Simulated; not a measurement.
How long does CCSD(T) take for CH3BGaO?

CH3BGaO has 7 atoms, and is taken here with a charge of +1 and with spin multiplicity 1. A run at the CCSD(T)/def2-TZVP level (159 basis functions) took 28 s, on 2 threads of an Arm Neoverse V2.

Neighbour distances include: Ga–C 2.35 Å, B–O 1.28 Å, B–C 1.43 Å, O–H 0.97 Å. Single points, computed with an electronic-structure code. Each run used 2 threads of an Arm Neoverse V2.

Method   Basis                       Energy (hartree)  Correlation energy (hartree)  HOMO–LUMO gap (eV)  Wall time  Notes
PBE0     def2-TZVPD (195 functions)  −2064.25772       –                             5.30                3.9 s      also forces
CCSD(T)  def2-TZVP (159 functions)   −2062.98865       −0.71093                      –                   28 s       12 frozen orbitals

No cost ratio is given, since the runs differ in settings.

Another geometry was used too. Neighbour distances include: Ga–C 2.46 Å, B–O 1.25 Å, B–C 1.44 Å, O–H 0.95 Å. Single point, computed with an electronic-structure code. Settings: def2-SVP (89 functions); no search from other starts. r²SCAN-D4 took 1.2 s on 2 threads of an Arm Neoverse V2. Result: energy −2064.17254 hartree.

The CCSD(T)/def2-TZVP run was launched with:
    dft run input.yaml --threads 2 --pin off --max-ram 4350MiB --events-out events.jsonl --progress --plain --runs-dir runs

Times are wall-clock times, each measured once on a shared host, where other jobs can slow it. The times of the program are those of a development build of December 2026. Unless noted, its times include a search for a lower state from other starts. Results belong to these settings; their convergence is not shown here.
